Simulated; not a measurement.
# What HF and r²SCAN cost for GaSiH2O

GaSiH2O has 5 atoms, and is taken here as neutral and with spin multiplicity 2. A run at the r²SCAN-D4/def2-SVP level (74 basis functions) took 2.4 s, on 1 thread of an Intel Xeon 6975P-C (Granite Rapids). Every run below took under ten seconds.

Neighbour distances: Ga–O 1.93 Å, Si–O 1.57 Å, Si–H 1.49 Å. No bond of normal length joins GaSiHO and H, which come within 1.97 Å. Single points, computed with an electronic-structure code. Settings: unrestricted. Each one ran with 1 thread of an Intel Xeon 6975P-C (Granite Rapids).
- r²SCAN-D4 (def2-SVP, 74 functions; no search from other starts): 2.4 s; energy −2290.23922 hartree
- HF (STO-3G, 34 functions): 3.3 s; energy −2261.48169 hartree

No cost ratio is given, since the runs differ in settings.

The r²SCAN-D4/def2-SVP run was launched with `dft run input.yaml --threads 1 --pin off --max-ram 2610MiB --events-out events.jsonl --progress --plain --runs-dir runs`.

Each time is the wall time of a single run on a host shared with other jobs, which makes it rough. The program was a development build of December 2026, and later builds may differ in speed. Unless noted, its times include a search for a lower state from other starts. The results hold for the settings shown, and need not be converged.
